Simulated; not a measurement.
# How long does CCSD(T) take for CH5BClFOSi?

CH5BClFOSi (SMILES OB([SiH3])C(F)Cl) has 11 atoms, and is taken here as neutral and with spin multiplicity 1. A run at the CCSD(T)/def2-TZVPP level (278 basis functions) took 4.5 min, on 4 threads of an Arm Neoverse V2. Every run below took under five minutes.

Neighbour distances include: C–Cl 1.79 Å, B–Si 2.03 Å, C–F 1.36 Å, B–O 1.35 Å. Single points, computed with an electronic-structure code. Each one ran with 4 threads of an Arm Neoverse V2.

| Method | Basis | Energy (hartree) | Correlation energy (hartree) | HOMO–LUMO gap (eV) | Dipole (D) | Wall time | Notes |
| --- | --- | --- | --- | --- | --- | --- | --- |
| PBE-D4 | def2-TZVPP (278 functions) | −990.28102 | – | 4.37 | 2.58 | 2.9 s | also forces |
| r²SCAN-D4 | def2-TZVPP (278 functions) | −990.70571 | – | 4.88 | 2.61 | 5.5 s | also forces |
| PBE0-D4 | def2-TZVPP (278 functions) | −990.35440 | – | 6.65 | – | 4.1 s |  |
| ωB97M-V | def2-TZVPP (278 functions) | −990.75509 | – | 10.89 | 2.66 | 13 s | also forces |
| ωB97X-V | def2-TZVPP (278 functions) | −990.69113 | – | 11.27 | – | 9.5 s |  |
| B2PLYP | def2-TZVPP (278 functions) | −990.46383 | – | – | – | 6.5 s | 14 frozen orbitals |
| MP2 | def2-QZVPP (518 functions) | −989.53797 | −1.15346 | – | – | 26 s | 14 frozen orbitals |
| CCSD(T) | def2-TZVPP (278 functions) | −989.51157 | −1.15920 | – | – | 4.5 min | 14 frozen orbitals |

At the same numerical settings on the same kind of machine, r²SCAN-D4/def2-TZVPP took about 1.9 times as long as PBE-D4/def2-TZVPP, and ωB97M-V/def2-TZVPP about 4.6 times. No ratio to PBE-D4/def2-TZVPP is drawn for the other higher levels, since the runs differ in settings.

The CCSD(T)/def2-TZVPP run was launched with `dft run in.yaml --threads 4 --pin off --events-out ev --progress --plain --max-ram 10444MiB`.

Each time is the wall time of a single run on a shared host, where other jobs can slow it. The program was a development build of December 2026, and later builds may differ in speed. Unless noted, its times include a search for a lower state from other starts. Results belong to these settings; their convergence is not shown here.
